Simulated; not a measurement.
# What PBE and r²SCAN cost for InBiO4

The system is a crystal of composition InBiO4. A run at the r²SCAN level (6 atoms, 8×8×10 k mesh) needed 36 s, on 1 thread of an Intel Xeon at 2.7 GHz. Every run below took under five minutes.

Cell: 6 atoms, space group Cmmm, edges of 4.976, 4.976 and 3.386 Å, angles of 90°, 90° and 92.3°, 13.96 Å³ per atom. Single points with forces and stress, computed with an electronic-structure code. Settings: an 8×8×10 k mesh; no spin polarisation. Hardware for each run: 1 thread of an Intel Xeon at 2.7 GHz.
- PBE (plane waves to 420 eV with PAW; also bands on a path, DOS, Bader charges, populations and fields on a grid): 2.0 min; no gap, pressure 0.0 GPa, largest force 0.005 eV/Å
- r²SCAN (plane waves to 500 eV with PAW): 36 s; gap 0.07 eV, pressure −6.5 GPa, largest force 0.188 eV/Å

No ratio is drawn from the two times, since the runs differ in settings.

The r²SCAN run was launched with `dft run input.yaml --threads 1 --pin off --max-ram 2560MiB --backend cpu --events-out ev --progress --plain --runs-dir out`.

Each time is the wall time of a single run on a shared host, where other jobs can slow it. The program was a development build of December 2026, and later builds may differ in speed. Gaps are read on the k mesh, which can miss the band edges. Results belong to these settings; their convergence is not shown here.
